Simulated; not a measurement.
# C2H8AlNSi at 2 levels of theory: results, times and hardware

C2H8AlNSi has 13 atoms, and is taken here with a charge of −1 and with spin multiplicity 2. A run at the ωB97X/pcseg-2 level (270 basis functions) took 1.9 min, on 4 threads of an Arm Neoverse V1. Every run below took under five minutes.

Neighbour distances include: Si–N 1.70 Å, Al–N 1.75 Å, Al–C 1.90 to 1.93 Å, C–N 1.53 Å. Single point with forces, computed with an electronic-structure code. Settings: pcseg-2 (270 functions); unrestricted. ωB97X took 1.9 min on 4 threads of an Arm Neoverse V1. Result: energy −667.68755 hartree.

Another geometry was used too. Neighbour distances include: Si–N 1.29 Å, Al–N 2.22 Å, Al–C 1.42 to 2.18 Å, C–N 1.55 Å. No bond of normal length joins C2H6AlNSi, H and H, which come within 1.49 Å. The geometry need not be a minimum. Single point with forces, computed with an electronic-structure code. Settings: def2-mTZVP (125 functions); unrestricted. B3LYP5 took 16 s on 4 threads of an Arm Neoverse V1. Result: energy −666.87443 hartree.

The ωB97X/pcseg-2 run was launched with `dft run in.yaml --threads 4 --pin off --events-out ev --progress --plain --max-ram 10444MiB`.

Times are wall-clock times, each measured once on a shared host, where other jobs can slow it. The times of the program are those of a development build of December 2026. Unless noted, its times include a search for a lower state from other starts. Results belong to these settings; their convergence is not shown here.
